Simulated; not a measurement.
# What PBE and HSE06 cost for Sn32HO64

The system is a supercell of composition Sn32HO64 with a charge of +1 per cell. A run at the HSE06 level (97 atoms, 1×1×1 k mesh) finished in 9.7 s, on one NVIDIA H100 GPU and 4 threads of an AMD EPYC 7R13 (Zen 3).

Cell: 97 atoms, edges of 11.626, 11.626 and 13.654 Å, angles of 54°, 54° and 71.9°, 12.45 Å³ per atom. Single points with forces, run with an electronic-structure code. Settings: no spin polarisation. Hardware for each run: one NVIDIA H100 GPU and 4 threads of an AMD EPYC 7R13 (Zen 3).
- PBE (plane waves to 420 eV with PAW (an earlier set); 1×1×1 shifted mesh): 1.9 s; gap 1.27 eV, largest force 0.035 eV/Å
- r²SCAN (plane waves to 500 eV with PAW (an earlier set); 1×1×1 mesh): 2.2 s; gap 1.34 eV, largest force 0.429 eV/Å
- HSE06 (plane waves to 420 eV with PAW (an earlier set); 1×1×1 mesh): 9.7 s; gap 2.40 eV, largest force 0.594 eV/Å

No ratio to PBE is drawn for r²SCAN or HSE06, since the runs differ in settings.

Times are wall-clock times, each measured once on a host shared with other jobs, which makes it rough. Other jobs may have used the GPU too. The program was a development build of December 2026, and later builds may differ in speed. Gaps lie between the cell's highest filled and lowest empty level on the k mesh. Results belong to these settings; their convergence is not shown here.
